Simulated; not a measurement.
What PBE and PBE0 cost for B15P15H34

B15P15H34 has 64 atoms, and is taken here as neutral and with spin multiplicity 1. A run at the PBE0-D4/def2-SVP level (650 basis functions) needed 18 s, on one NVIDIA H100 GPU and 5 threads of an AMD EPYC 7R13 (Zen 3), building on an earlier run. Every run below took under a minute.

Neighbour distances: B–P 1.94 to 2.01 Å, P–H 1.42 to 1.44 Å, B–H 1.22 to 1.23 Å. Single points, computed with an electronic-structure code. Settings: def2-SVP (650 functions); no search from other starts; density fitting; started from an earlier run. Each run used one NVIDIA H100 GPU and 5 threads of an AMD EPYC 7R13 (Zen 3).

Method     Energy (hartree)  HOMO–LUMO gap (eV)  Dipole (D)  Wall time  Notes
PBE-D4     −5509.37610       2.86                –           16 s
r²SCAN-D4  −5511.68608       3.25                20.75       18 s       also forces
PBE0-D4    −5509.98466       4.61                –           18 s

No ratio to PBE-D4 is drawn for r²SCAN-D4 or PBE0-D4, because of different settings or a start from an earlier run. A busy host probably lengthened the runs of PBE-D4 and PBE0-D4.

The PBE0-D4 run was launched with:
    dft run in.yaml --threads 5 --pin off --events-out ev --progress --plain --max-ram 66560MiB --backend cuda --devices 0, --max-vram 37GiB

Times are wall-clock times, each measured once on a shared host, where other jobs can slow it. Other jobs may have used the GPU too. The times of the program are those of a development build of December 2026. The results hold for the settings shown, and need not be converged.
